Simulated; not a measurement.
Timings for PbS: PBE and r²SCAN

The system is a periodic cell of composition PbS. A run at the r²SCAN level (2 atoms, 12×12×12 k mesh) took 33 s, on 1 thread of an Arm Neoverse V1, building on an earlier run. Every run below took under five minutes.

Cell: 2 atoms, edges of 4.250 Å, angles of 120°, 120° and 90°, 27.13 Å³ per atom. Single points, run with an electronic-structure code. Settings: a 12×12×12 k mesh; no spin polarisation; started from an earlier run. Each run used 1 thread of an Arm Neoverse V1.

Method  Basis        Gap (eV)  Wall time  Notes
PBE     PAW, 420 eV  0.50      19 s       also bands on a path
r²SCAN  PAW, 500 eV  0.76      33 s       also analysis of states

No cost ratio is given, since the runs differ in settings.

Starting cell: 8 atoms, edges of 8.342, 4.170 and 5.918 Å, angles of 90°, 25.73 Å³ per atom. Relaxation of cell and atoms, computed with an electronic-structure code. Settings: plane waves to 500 eV with PAW; a 4×6×4 k mesh; no spin polarisation. r²SCAN+rVV10 took 81 s on 4 threads of an Arm Neoverse V2. Result: relaxed volume 26.26 Å³/atom, gap 0.59 eV.

The r²SCAN run was launched with:
    dft run input.yaml --threads 1 --pin off --max-ram 2560MiB --backend cpu --events-out ev --progress --plain --runs-dir out

Times are wall-clock times, each measured once on a shared host, where other jobs can slow it. The times of the program are those of a development build of December 2026. Gaps are read on the k mesh, which can miss the band edges. The results hold for the settings shown, and need not be converged.
